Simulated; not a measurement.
# CH2S2Si at 6 levels of theory: results, times and hardware

CH2S2Si (SMILES S=C[SiH]=S) has 6 atoms, and is taken here as neutral and with spin multiplicity 1. A run at the CCSD(T)/def2-TZVPP level (185 basis functions) took 69 s, on 2 threads of an Arm Neoverse N1. Every run below took under five minutes.

Neighbour distances include: Si–S 1.94 Å, C–S 1.61 Å, Si–C 1.86 Å, Si–H 1.48 Å. Single points, computed with an electronic-structure code. Settings: def2-TZVPP (185 functions). Each run used 2 threads of an Arm Neoverse N1.

| Method | Energy (hartree) | Correlation energy (hartree) | HOMO–LUMO gap (eV) | Wall time | Notes |
| --- | --- | --- | --- | --- | --- |
| PBE-D4 | −1124.68720 | – | – | 4.3 s |  |
| r²SCAN-D4 | −1125.11433 | – | – | 9.5 s |  |
| B3LYP-D4 | −1125.28320 | – | – | 5.5 s |  |
| PBE0-D4 | −1124.77309 | – | 3.11 | 5.5 s |  |
| ωB97M-V | −1125.13939 | – | – | 16 s |  |
| CCSD(T) | −1123.73838 | −0.68197 | – | 69 s | 16 frozen orbitals |

With matching settings and hardware, r²SCAN-D4 took about 2.2 times as long as PBE-D4, ωB97M-V about 3.8 times and CCSD(T) about 16 times.

The CCSD(T) run was launched with `dft run in.yaml --threads 2 --pin off --events-out ev --progress --plain --max-ram 4352MiB`.

Each time is the wall time of a single run on a host shared with other jobs, which makes it rough. The program was a development build of December 2026, and later builds may differ in speed. Unless noted, its times include a search for a lower state from other starts. The results hold for the settings shown, and need not be converged.
